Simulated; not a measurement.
La4 at 8 levels of theory: results, times and hardware

La4 has 4 atoms, and is taken here as neutral and with spin multiplicity 5, which need not be its ground state. A run at the RPA@PBE/def2-TZVP level (160 basis functions) finished in 19 s, on 4 threads of an AMD EPYC 7R43 (Zen 3), building on an earlier run. Every run below took under five minutes.

Neighbour distances: La–La 3.29 to 3.81 Å. Single points, run with an electronic-structure code. Settings: def2-TZVP (160 functions); unrestricted; no search from other starts; core potential; started from an earlier run. Each one ran with 4 threads of an AMD EPYC 7R43 (Zen 3).

Method     Energy (hartree)  Correlation energy (hartree)  Wall time  Notes
LDA        −125.93099        –                             7.0 s
PBE-D4     −126.27030        –                             12 s
r²SCAN-D4  −126.22924        –                             68 s
HF         −124.40861        –                             18 s
B3LYP-D4   −126.19234        –                             39 s
HSE06-D4   −126.15862        –                             23 s
PBE0-D4    −126.15721        –                             36 s
RPA@PBE    −125.67843        −1.36957                      19 s       no frozen orbitals

No ratio to PBE-D4 is drawn for the higher levels, because of a start from an earlier run. ⟨S²⟩ of the unrestricted determinant reaches 8.27, against 6.00 for a pure spin state.

The RPA@PBE run was launched with:
    dft run in.yaml --threads 4 --pin off --events-out ev --progress --plain --max-ram 3916MiB

Each time is the wall time of a single run on a shared host, where other jobs can slow it. The program was a development build of December 2026, and later builds may differ in speed. Results belong to these settings; their convergence is not shown here.
